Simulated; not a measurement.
# C3H8SeSi at 3 levels of theory: results, times and hardware

C3H8SeSi (SMILES C=C[SiH2][Se]C) has 13 atoms, and is taken here as neutral and with spin multiplicity 1. A run at the CCSD(T)/def2-SVP level (132 basis functions) took 17 s, on 4 threads of an Arm Neoverse V1. Every run below took under a minute.

Neighbour distances include: Si–Se 2.29 Å, C–Se 1.98 Å, Si–C 1.88 Å, C–C 1.35 Å. Single points, run with an electronic-structure code. Hardware for each run: 4 threads of an Arm Neoverse V1.
- MP2 (def2-TZVPP, 295 functions; 17 frozen orbitals): 7.8 s; energy −2807.99715 hartree, correlation energy −0.90288 hartree
- CCSD(T) (def2-SVP, 132 functions; 17 frozen orbitals): 17 s; energy −2807.39531 hartree, correlation energy −0.83263 hartree

No cost ratio is given, since the runs differ in settings.

Another geometry was used too. Neighbour distances include: Si–Se 2.29 Å, C–Se 1.95 Å, Si–C 1.88 Å, C–C 1.32 Å. Single point, computed with an electronic-structure code. Settings: def2-SVP (132 functions); no search from other starts. r²SCAN-D4 took 2.0 s on 4 threads of an Arm Neoverse V1. Result: energy −2809.59336 hartree.

The CCSD(T)/def2-SVP run was launched with `dft run input.yaml --threads 4 --pin off --max-ram 7830MiB --events-out events.jsonl --progress --plain --runs-dir runs`.

Times are wall-clock times, each measured once on a shared host, where other jobs can slow it. The times of the program are those of a development build of December 2026. Unless noted, its times include a search for a lower state from other starts. The results hold for the settings shown, and need not be converged.
